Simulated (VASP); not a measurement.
# CaGeS3O12: results and run times by method

The system is a periodic cell of composition CaGeS3O12. A run at the r²SCAN level (34 atoms, 3×3×3 k mesh) finished in 5.4 min in VASP, on one NVIDIA H100 GPU and 1 MPI rank on an AMD EPYC 7R13 (Zen 3).

Cell: 34 atoms, space group R3c, edges of 8.806 Å, angles of 60.5°, 14.36 Å³ per atom. Single points with forces, stress and field gradients, computed with VASP 6.6.1. Settings: plane waves to 520 eV with PAW (Ca_sv, Ge_d, O, S); a 3×3×3 k mesh; no spin polarisation.

| Method | Gap (eV) | Pressure (GPa) | Largest force (eV/Å) | Wall time | Hardware |
| --- | --- | --- | --- | --- | --- |
| PBE | 1.46 | 1.0 | 0.434 | 24 min | 1 MPI rank, Intel Xeon Platinum 8259CL (Cascade Lake) |
| r²SCAN | 2.03 | −4.1 | 0.553 | 5.4 min | 1 × NVIDIA H100 + 1 MPI rank, AMD EPYC 7R13 (Zen 3) |

No ratio is drawn from the two times, since the runs differ in hardware. The gap is 0.57 eV wider with r²SCAN than with PBE. The time of r²SCAN includes a first step with PBE, which took 1.9 min. A busy host probably lengthened the run of r²SCAN.

Each step of the r²SCAN run was launched with `mpirun -np 1 vasp_std > vasp.out`.

Times are wall-clock times, each measured once on a shared host, where other jobs can slow it. Other jobs may have used the GPU too. Gaps are read on the k mesh, which can miss the band edges. The results hold for the settings shown, and need not be converged.
